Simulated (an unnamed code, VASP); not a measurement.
# Timings for AlSi6P: PBEsol, HSE06 and more

The system is an interface cell of composition AlSi6P.

Cell: 8 atoms, edges of 3.868, 5.470 and 7.713 Å, angles of 90°. Single points with forces, populations and analysis of states, run with the unnamed code. Settings: a 4×3×2 k mesh; no spin polarisation. Each one ran with one NVIDIA GB300 GPU and 8 threads of an Arm Neoverse V2.

| Method | Basis | Gap (eV) | Largest force (eV/Å) |
| --- | --- | --- | --- |
| r²SCAN | PAW, 500 eV | 0.58 | 0.034 |
| HSE06 | PAW, 420 eV | 0.96 | 0.055 |

The cell is the same as above. Single points with forces and stress, computed with VASP 6.6.1. Settings: no spin polarisation.

| Method | Basis | k mesh | Gap (eV) | Largest force (eV/Å) | Wall time | Hardware | Notes |
| --- | --- | --- | --- | --- | --- | --- | --- |
| PBEsol | PAW (Al, P, Si), 400 eV | 6×4×3 | 0.28 | 0.005 | 52 s | 1 MPI rank, AMD EPYC (Zen 5) | also fields on a grid |
| r²SCAN | PAW (Al, P, Si), 440 eV | 4×3×2 | 0.59 | 0.037 | 1.9 min | 1 MPI rank, AMD EPYC (Zen 5) |  |
| HSE06 | PAW (Al, P, Si), 400 eV | 4×3×2 | 0.98 | 0.070 | 16 min | 1 MPI rank, Intel Xeon |  |

No ratio to PBEsol is drawn for r²SCAN or HSE06, since the runs differ in hardware or settings. The times of r²SCAN and HSE06 include a first step with PBE, which took 26 s and 23 s.

Each step of the HSE06 (VASP) run was launched with `mpirun -np 1 vasp_std > vasp.out`.

Times are wall-clock times, each measured once on a host shared with other jobs, which makes it rough. The unnamed code was a development build of December 2026. Gaps lie between the cell's highest filled and lowest empty level on the k mesh. Results belong to these settings; their convergence is not shown here.
